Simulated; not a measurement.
# BSnH4F: results and run times by method

BSnH4F has 7 atoms, and is taken here as neutral and with spin multiplicity 1. A run at the CCSD(T)/def2-TZVPP level (168 basis functions) needed 58 s, on 2 threads of an Arm Neoverse V2. Every run below took under a minute.

Neighbour distances: B–Sn 2.18 Å, Sn–H 2.12 Å, F–H 0.96 Å, B–H 1.20 to 1.30 Å. No bond of normal length joins BSnH3 and HF, which come within 1.48 Å. Single points, computed with an electronic-structure code. Settings: def2-TZVPP (168 functions); core potential. Each run used 2 threads of an Arm Neoverse V2.
- PBE-D4: 1.8 s; energy −341.27945 hartree
- r²SCAN-D4: 4.0 s; energy −341.43639 hartree
- B3LYP-D4: 2.5 s; energy −341.51016 hartree
- PBE0-D4: 2.5 s; energy −341.29119 hartree, HOMO–LUMO gap 3.61 eV
- ωB97M-V: 9.0 s; energy −341.31624 hartree
- CCSD(T) (6 frozen orbitals): 58 s; energy −340.54989 hartree, correlation energy −0.75127 hartree

On like hardware and at like settings, r²SCAN-D4 took about 2.2 times as long as PBE-D4, ωB97M-V about 5.0 times and CCSD(T) about 32 times.

The CCSD(T) run was launched with `dft run in.yaml --threads 2 --pin off --events-out ev --progress --plain --max-ram 4352MiB`.

Times are wall-clock times, each measured once on a shared host, where other jobs can slow it. The times of the program are those of a development build of December 2026. Unless noted, its times include a search for a lower state from other starts. The results hold for the settings shown, and need not be converged.
